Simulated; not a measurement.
# BSiHOF: results and run times by method

BSiHOF (SMILES [O-]B=[SiH]F) has 5 atoms, and is taken here with a charge of −1 and with spin multiplicity 3, which need not be its ground state. A run at the PBE0/def2-TZVPD level (169 basis functions) needed 9.6 s, on 1 thread of an Intel Xeon 6975P-C (Granite Rapids).

Neighbour distances: Si–F 1.75 Å, B–Si 2.06 Å, B–O 1.24 Å, Si–H 1.56 Å. Single point, run with an electronic-structure code. Settings: def2-TZVPD (169 functions); unrestricted. PBE0 took 9.6 s on 1 thread of an Intel Xeon 6975P-C (Granite Rapids). Result: energy −489.81042 hartree.

Another geometry was used too. Neighbour distances: Si–F 1.73 Å, B–Si 1.89 Å, B–O 1.22 Å, Si–H 1.51 Å. Single point, computed with an electronic-structure code. Settings: def2-SVPD (98 functions); unrestricted; no search from other starts. r²SCAN-D4 took 2.6 s on 1 thread of an Intel Xeon 6975P-C (Granite Rapids). Result: energy −489.70919 hartree.

The highest filled level lies above zero in at least one run, where the extra charge is then held only by the finite basis.

The PBE0/def2-TZVPD run was launched with `dft run input.yaml --threads 1 --pin off --max-ram 2610MiB --events-out events.jsonl --progress --plain --runs-dir runs`.

Each time is the wall time of a single run on a host shared with other jobs, which makes it rough. The program was a development build of December 2026, and later builds may differ in speed. Unless noted, its times include a search for a lower state from other starts. The results hold for the settings shown, and need not be converged.
